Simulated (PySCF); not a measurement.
# How long does B3LYP take for BP2H5F2?

BP2H5F2 (SMILES [BH3-][P+](F)(F)P) has 10 atoms, and is taken here as neutral and with spin multiplicity 1. An NMR calculation at the B3LYP/pcSseg-1 level (124 basis functions) finished in 8.1 s in PySCF, on 1 thread of an Intel Xeon 6975P-C (Granite Rapids). Every run below took under ten seconds.

Neighbour distances include: P–P 2.20 Å, P–F 1.61 Å, B–P 1.92 Å, P–H 1.40 Å. NMR calculations with field gradients, run with PySCF 2.14.0 (with in-house routines). Settings: pcSseg-1 (124 functions); density fitting. Hardware for each run: 1 thread of an Intel Xeon 6975P-C (Granite Rapids).

| Method | Mean H shielding (ppm) | HOMO–LUMO gap (eV) | Wall time | Notes |
| --- | --- | --- | --- | --- |
| B3LYP | 29.88 | 7.08 | 8.1 s | continuum solvent, dichloromethane |
| PBE0 | 29.69 | 7.34 | 8.4 s |  |

No ratio is drawn from the two times, since the runs differ in settings.

Times are wall-clock times, each measured once on a shared host, where other jobs can slow it. The results hold for the settings shown, and need not be converged.
